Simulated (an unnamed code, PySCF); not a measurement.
# Timings for C2H9BNP: BLYP and more

C2H9BNP (SMILES CN(C)BP) has 14 atoms, and is taken here as neutral and with spin multiplicity 1.

Neighbour distances include: B–P 1.92 Å, C–N 1.45 Å, B–N 1.38 Å, P–H 1.38 to 1.39 Å. Single points with forces, computed with PySCF 2.14.0. Hardware for each run: 1 thread of an Intel Xeon at 2.7 GHz.
- BLYP (pcseg-1, 119 functions): 76 s; energy −502.46522 hartree, HOMO–LUMO gap 4.79 eV, dipole 2.72 D
- HF (def2-SVP, 119 functions): 17 s; energy −500.64691 hartree, HOMO–LUMO gap 13.07 eV, dipole 2.53 D
- B3LYP (6-31G*, 97 functions; Cartesian functions): 54 s; energy −502.61169 hartree, HOMO–LUMO gap 6.63 eV, dipole 2.70 D
- PBE0 (def2-SVP, 119 functions): 63 s; energy −502.05232 hartree, HOMO–LUMO gap 6.87 eV, dipole 2.67 D

On like hardware and at like settings, PBE0/def2-SVP took about 3.8 times as long as HF/def2-SVP. No ratio to HF/def2-SVP is drawn for B3LYP/6-31G*, since the runs differ in settings.

Another geometry was used too. Neighbour distances include: B–P 1.94 Å, C–N 1.45 to 1.46 Å, B–N 1.40 Å, P–H 1.43 Å. Single points, run with the unnamed code. Hardware for each run: 2 threads of an Intel Xeon 6975P-C (Granite Rapids).
- MP2 (def2-TZVPP, 292 functions; 9 frozen orbitals): energy −501.76778 hartree, correlation energy −0.82675 hartree
- CCSD(T) (def2-SVP, 119 functions; 9 frozen orbitals): energy −501.41138 hartree, correlation energy −0.76220 hartree

The CCSD(T)/def2-SVP run was launched with `dft run input.yaml --threads 2 --pin off --max-ram 4350MiB --events-out events.jsonl --progress --plain --runs-dir runs`.

Times are wall-clock times, each measured once on a host shared with other jobs, which makes it rough. Results belong to these settings; their convergence is not shown here.
